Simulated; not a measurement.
# Al2P2: results and run times by method

Al2P2 has 4 atoms, and is taken here as neutral and with spin multiplicity 1. A run at the CCSD(T)/def2-TZVPP level (168 basis functions) finished in 4.3 s, on 4 threads of an Intel Xeon 6975P-C (Granite Rapids), building on an earlier run. Every run below took under a minute.

Neighbour distances: P–P 2.07 Å, Al–P 2.52 Å. Single points, computed with an electronic-structure code. Settings: no search from other starts; started from an earlier run. Each one ran with 4 threads of an Intel Xeon 6975P-C (Granite Rapids).

| Method | Basis | Energy (hartree) | Correlation energy (hartree) | HOMO–LUMO gap (eV) | Wall time | Notes |
| --- | --- | --- | --- | --- | --- | --- |
| PBE-D4 | def2-TZVP (148 functions) | −1167.04210 | – | 0.90 | 0.60 s |  |
| r²SCAN-D4 | def2-TZVP (148 functions) | −1167.49544 | – | 1.00 | 1.2 s | also forces |
| B3LYP-D4 | def2-TZVP (148 functions) | −1167.69067 | – | 2.22 | 0.75 s |  |
| BHLYP-D4 | def2-TZVP (148 functions) | −1167.60639 | – | 4.12 | 0.80 s |  |
| PBE0-D4 | def2-TZVP (148 functions) | −1167.12941 | – | 2.46 | 0.75 s |  |
| MP2 | def2-TZVP (148 functions) | −1165.74735 | −0.41011 | – | 0.80 s | 20 frozen orbitals |
| RPA@PBE | def2-TZVP (148 functions) | −1165.99787 | −0.70771 | – | 1.1 s | 20 frozen orbitals |
| CCSD(T) | def2-TZVPP (168 functions) | −1165.81374 | −0.47619 | – | 4.3 s | 20 frozen orbitals |

No ratio to PBE-D4/def2-TZVP is drawn for the higher levels, because of different settings or a start from an earlier run.

Another geometry was used too. Neighbour distances: P–P 2.22 Å, Al–P 2.43 Å. Single points, run with an electronic-structure code. Settings: def2-TZVPD (172 functions); no search from other starts; started from an earlier run. Each run used 2 threads of an AMD EPYC 7R43 (Zen 3).

| Method | Energy (hartree) | HOMO–LUMO gap (eV) | Wall time | Notes |
| --- | --- | --- | --- | --- |
| PBE-D4 | −1167.02617 | – | 8.0 s |  |
| HF | −1165.31443 | 6.02 | 4.3 s |  |
| B2PLYP | −1167.11087 | – | 12 s | 20 frozen orbitals |

No ratio to PBE-D4 is drawn for B2PLYP, because of a start from an earlier run.

The CCSD(T)/def2-TZVPP run was launched with `dft run in.yaml --threads 4 --pin off --events-out ev --progress --plain --max-ram 3916MiB`.

Times are wall-clock times, each measured once on a shared host, where other jobs can slow it. The times of the program are those of a development build of December 2026. Results belong to these settings; their convergence is not shown here.
